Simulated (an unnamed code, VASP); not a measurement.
What r²SCAN cost for LuAg3P2

The system is a crystal of composition LuAg3P2. A relaxation of cell and atoms at the r²SCAN+rVV10 level (6 atoms, 6×6×6 k mesh) took 3.9 min in the unnamed code, on 2 threads of an Intel Xeon Platinum 8488C (Sapphire Rapids).

Starting cell: 6 atoms, space group Imm2, edges of 5.225 Å, angles of 115.7°, 116.9° and 96.6°, 17.63 Å³ per atom. Relaxation of cell and atoms, computed with the unnamed code. Further output: fields on a grid. Settings: plane waves to 500 eV with PAW; a 6×6×6 k mesh; no spin polarisation. r²SCAN+rVV10 took 3.9 min on 2 threads of an Intel Xeon Platinum 8488C (Sapphire Rapids). Result: relaxed volume 18.03 Å³/atom, no gap.

The cell is the same as at the start above. Single point with forces and stress, computed with VASP 6.6.1. Settings: plane waves to 520 eV with PAW (Ag, Lu, P); a 6×6×6 k mesh; no spin polarisation; PBEsol. Result: no gap, pressure 0.0 GPa, largest force 0.018 eV/Å.

The r²SCAN+rVV10 run was launched with:
    dft run input.yaml --threads 2 --pin off --max-ram 2211MiB --backend cpu --events-out ev --progress --plain --runs-dir out

Times are wall-clock times, each measured once on a shared host, where other jobs can slow it. The times of the unnamed code are those of a development build of December 2026. The results hold for the settings shown, and need not be converged.
